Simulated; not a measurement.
Si3H6S at 11 levels of theory: results, times and hardware

Si3H6S (SMILES [SiH3][SiH]1[SiH2]S1) has 10 atoms, and is taken here as neutral and with spin multiplicity 1. A run at the CCSD(T)/def2-TZVPP level (252 basis functions) finished in 9.3 min, on 2 threads of an Arm Neoverse V1. Every run below took under ten minutes.

Neighbour distances: Si–S 2.14 to 2.17 Å, Si–Si 2.25 to 2.33 Å, Si–H 1.48 to 1.49 Å. Single points, computed with an electronic-structure code. Hardware for each run: 2 threads of an Arm Neoverse V1.

Method      Basis                        Energy (hartree)  Correlation energy (hartree)  HOMO–LUMO gap (eV)  Dipole (D)  Wall time  Notes
BLYP-D4     def2-TZVPP (252 functions)   −1270.33912       –                             4.51                –           4.3 s
revPBE-D4   def2-TZVPP (252 functions)   −1270.11847       –                             4.56                –           4.3 s
B97M-V      def2-TZVPP (252 functions)   −1270.02646       –                             4.94                –           19 s
r²SCAN-D4   def2-TZVPP (252 functions)   −1270.23947       –                             4.97                1.41        12 s       also forces
HSE06-D4    def2-TZVPP (252 functions)   −1269.81880       –                             5.61                –           8.0 s
PBE0-D4     def2-TZVPP (252 functions)   −1269.84693       –                             6.36                –           7.5 s
r²SCAN0-D4  def2-TZVPP (252 functions)   −1270.22465       –                             6.61                –           12 s
PBE-QIDH    def2-TZVPP (252 functions)   −1269.49296       –                             –                   –           12 s       20 frozen orbitals
MP2         aug-cc-pVTZ (338 functions)  −1268.68271       −0.77993                      –                   –           21 s       no frozen orbitals; density fitting; also forces
RPA@PBE     def2-TZVPP (252 functions)   −1268.83670       −1.01342                      –                   –           8.5 s      20 frozen orbitals
CCSD(T)     def2-TZVPP (252 functions)   −1268.52061       −0.63323                      –                   –           9.3 min    20 frozen orbitals

At the same numerical settings on the same kind of machine, PBE-QIDH/def2-TZVPP took about 2.7 times as long as BLYP-D4/def2-TZVPP, RPA@PBE/def2-TZVPP about 2.0 times and CCSD(T)/def2-TZVPP about 130 times. No ratio to BLYP-D4/def2-TZVPP is drawn for r²SCAN-D4/def2-TZVPP or MP2/aug-cc-pVTZ, since the runs differ in settings.

The CCSD(T)/def2-TZVPP run was launched with:
    dft run in.yaml --threads 2 --pin off --events-out ev --progress --plain --max-ram 4352MiB

Each time is the wall time of a single run on a host shared with other jobs, which makes it rough. The program was a development build of December 2026, and later builds may differ in speed. Unless noted, its times include a search for a lower state from other starts. The results hold for the settings shown, and need not be converged.
